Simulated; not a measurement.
# How long does HSE06 take for BeZn16Si16P32?

The system is a supercell of composition BeZn16Si16P32 with a charge of +1 per cell. A run at the HSE06 level (65 atoms, 1×1×1 shifted k mesh) finished in 32 s, on one NVIDIA GB200 GPU and 8 threads of an Arm Neoverse V2.

Cell: 65 atoms, edges of 10.705, 10.705 and 10.445 Å, angles of 90°, 18.41 Å³ per atom. Single points with forces, populations and analysis of states, run with an electronic-structure code. Settings: a 1×1×1 shifted k mesh; spin-polarised; symmetry off. Each run used one NVIDIA GB200 GPU and 8 threads of an Arm Neoverse V2.
- r²SCAN (plane waves to 500 eV with PAW): 6.2 s; gap 0.33 eV, largest force 0.161 eV/Å, net moment 1.00 μB
- HSE06 (plane waves to 420 eV with PAW): 32 s; largest force 0.353 eV/Å

No ratio is drawn from the two times, since the runs differ in settings. At one k point in this cell, the results of HSE06 may be off.

The HSE06 run was launched with `dft run in.yaml --threads 8 --pin off --max-ram 118750MiB --runs-dir r --events-out ev --progress --plain --backend cuda --devices 0, --max-vram 170GiB`.

Times are wall-clock times, each measured once on a host shared with other jobs, which makes it rough. Other jobs may have used the GPU too. The times of the program are those of a development build of December 2026. With spin, its times can include a search for a lower state. Gaps lie between the cell's highest filled and lowest empty level on the k mesh. The results hold for the settings shown, and need not be converged.
